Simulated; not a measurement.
# Timings for Al13As14H34: PBE, PBE0 and more

Al13As14H34 has 61 atoms, and is taken here with a charge of +2 and with spin multiplicity 2. A run at the PBE0-D4/def2-TZVP level (1357 basis functions) took 58 s, on one NVIDIA H100 GPU and 11 threads of an AMD EPYC 7R13 (Zen 3).

Neighbour distances: Al–As 2.43 to 2.57 Å, As–H 1.52 to 1.53 Å, Al–H 1.59 to 1.62 Å. Single points, run with an electronic-structure code. Settings: def2-TZVP (1357 functions); unrestricted; no search from other starts; density fitting. Each run used one NVIDIA H100 GPU and 11 threads of an AMD EPYC 7R13 (Zen 3).

| Method | Energy (hartree) | Wall time | Notes |
| --- | --- | --- | --- |
| LDA | −34414.80156 | 22 s | started from an earlier run |
| PBE-D4 | −34468.24171 | 24 s | started from an earlier run |
| PBE0-D4 | −34469.49124 | 58 s |  |

No ratio to PBE-D4 is drawn for PBE0-D4, since the runs differ in settings.

The PBE0-D4 run was launched with `dft run in.yaml --threads 11 --pin off --events-out ev --progress --plain --max-ram 174080MiB --backend cuda --devices 0, --max-vram 75GiB`.

Times are wall-clock times, each measured once on a host shared with other jobs, which makes it rough. The program was a development build of December 2026, and later builds may differ in speed. Results belong to these settings; their convergence is not shown here.
